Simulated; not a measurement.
C3H7Mg: results and run times by method

C3H7Mg has 11 atoms, and is taken here with a charge of +1 and with spin multiplicity 1. A run at the CCSD(T)/def2-SVP level (95 basis functions) finished in 6.3 s, on 2 threads of an Arm Neoverse V2. Every run below took under ten seconds.

Neighbour distances: Mg–C 2.13 Å, C–C 1.52 Å, C–H 1.10 to 1.13 Å. Single points, computed with an electronic-structure code. Each run used 2 threads of an Arm Neoverse V2.

Method   Basis                       Energy (hartree)  Correlation energy (hartree)  Wall time  Notes
MP2      def2-TZVPP (223 functions)  −317.78687        −0.72209                      3.9 s      4 frozen orbitals
CCSD(T)  def2-SVP (95 functions)     −317.39217        −0.52945                      6.3 s      4 frozen orbitals

No cost ratio is given, since the runs differ in settings.

Another geometry was used too. Neighbour distances: Mg–C 2.11 Å, C–C 1.50 to 1.52 Å, C–H 1.09 to 1.11 Å. Single point, run with an electronic-structure code. Settings: def2-SVP (95 functions); no search from other starts. r²SCAN-D4 took 1.5 s on 2 threads of an Arm Neoverse V2. Result: energy −318.06803 hartree.

The CCSD(T)/def2-SVP run was launched with:
    dft run input.yaml --threads 2 --pin off --max-ram 4350MiB --events-out events.jsonl --progress --plain --runs-dir runs

Times are wall-clock times, each measured once on a host shared with other jobs, which makes it rough. The times of the program are those of a development build of December 2026. Unless noted, its times include a search for a lower state from other starts. The results hold for the settings shown, and need not be converged.
